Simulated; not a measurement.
What LDA and CCSD(T) cost for CHNSe

CHNSe (SMILES N=C=[Se]) has 4 atoms, and is taken here as neutral and with spin multiplicity 1. A run at the CCSD(T)/def2-TZVPP level (124 basis functions) needed 5.5 s, on 2 threads of an Arm Neoverse V2.

Neighbour distances: C–Se 1.71 Å, C–N 1.19 Å, N–H 1.00 Å. Single points, computed with an electronic-structure code.

Method      Basis                       Energy (hartree)  Correlation energy (hartree)  HOMO–LUMO gap (eV)  Wall time  Hardware                    Notes
LDA         def2-TZVPP (124 functions)  −2490.82316       –                             3.96                0.55 s     2 threads, Arm Neoverse V2
BLYP-D4     def2-TZVPP (124 functions)  −2495.06047       –                             3.90                1.0 s      2 threads, Arm Neoverse V2
B97M-V      def2-TZVPP (124 functions)  −2494.58364       –                             4.40                3.9 s      2 threads, Arm Neoverse V2
r²SCAN-D4   def2-TZVPP (124 functions)  −2494.97124       –                             –                   2.7 s      2 threads, Arm Neoverse V1
HSE06-D4    def2-TZVPP (124 functions)  −2494.63668       –                             5.13                1.4 s      2 threads, Arm Neoverse V2
PBE0-D4     def2-TZVPP (124 functions)  −2494.63805       –                             5.89                1.3 s      2 threads, Arm Neoverse V2
r²SCANh-D4  def2-TZVPP (124 functions)  −2494.95946       –                             5.11                2.5 s      2 threads, Arm Neoverse V2
PBE-QIDH    def2-TZVPP (124 functions)  −2494.29918       –                             –                   2.3 s      2 threads, Arm Neoverse V2  11 frozen orbitals
MP2         def2-QZVPP (233 functions)  −2493.75031       −0.94429                      –                   6.0 s      2 threads, Arm Neoverse V2  11 frozen orbitals
RPA@PBE     def2-TZVPP (124 functions)  −2493.64602       −0.93207                      –                   2.1 s      2 threads, Arm Neoverse V2  11 frozen orbitals
CCSD(T)     def2-TZVPP (124 functions)  −2493.40417       −0.64931                      –                   5.5 s      2 threads, Arm Neoverse V2  11 frozen orbitals

With matching settings and hardware, PBE-QIDH/def2-TZVPP took about 2.3 times as long as BLYP-D4/def2-TZVPP, RPA@PBE/def2-TZVPP about 2.1 times and CCSD(T)/def2-TZVPP about 5.5 times. No ratio to BLYP-D4/def2-TZVPP is drawn for r²SCAN-D4/def2-TZVPP or MP2/def2-QZVPP, since the runs differ in hardware or settings.

The CCSD(T)/def2-TZVPP run was launched with:
    dft run in.yaml --threads 2 --pin off --events-out ev --progress --plain --max-ram 4352MiB

Times are wall-clock times, each measured once on a shared host, where other jobs can slow it. The times of the program are those of a development build of December 2026. Unless noted, its times include a search for a lower state from other starts. Results belong to these settings; their convergence is not shown here.
